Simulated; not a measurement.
# Timings for BeAl31N32: PBEsol and HSE06

The system is a supercell of composition BeAl31N32 with a charge of +1 per cell. A relaxation of the atoms at the HSE06 level (64 atoms, 1×1×1 shifted k mesh) finished in 35 s, on one NVIDIA GB200 GPU and 8 threads of an Arm Neoverse V2. Every run below took under a minute.

Starting cell: 64 atoms, edges of 8.755 Å, angles of 90°, 10.49 Å³ per atom. Relaxation of the atoms, computed with an electronic-structure code. Further output: populations and analysis of states. Settings: plane waves to 420 eV with PAW; a 1×1×1 shifted k mesh; spin-polarised; symmetry off. HSE06 took 35 s on one NVIDIA GB200 GPU and 8 threads of an Arm Neoverse V2. Result: gap 0.72 eV, net moment 2.00 μB.

At one k point in this cell, the results of HSE06 may be off.

Starting cell: 64 atoms, edges of 8.755 Å, angles of 90°, 10.49 Å³ per atom. Its atoms' positions may differ from those above. Relaxation of the atoms, run with an electronic-structure code. Further output: populations. Settings: plane waves to 420 eV with PAW; a 1×1×1 shifted k mesh; spin-polarised; symmetry off. PBEsol took 4.2 s on one NVIDIA GB200 GPU and 8 threads of an Arm Neoverse V2. Result: gap 0.18 eV, net moment 2.00 μB.

The HSE06 run was launched with `dft run in.yaml --threads 8 --pin off --max-ram 118750MiB --runs-dir r --events-out ev --progress --plain --backend cuda --devices 0, --max-vram 170GiB`.

Each time is the wall time of a single run on a host shared with other jobs, which makes it rough. Other jobs may have used the GPU too. The times of the program are those of a development build of December 2026. With spin, its times can include a search for a lower state. Gaps lie between the cell's highest filled and lowest empty level on the k mesh. The 1×1×1 mesh is coarse, and a denser one would cost more. The results hold for the settings shown, and need not be converged.
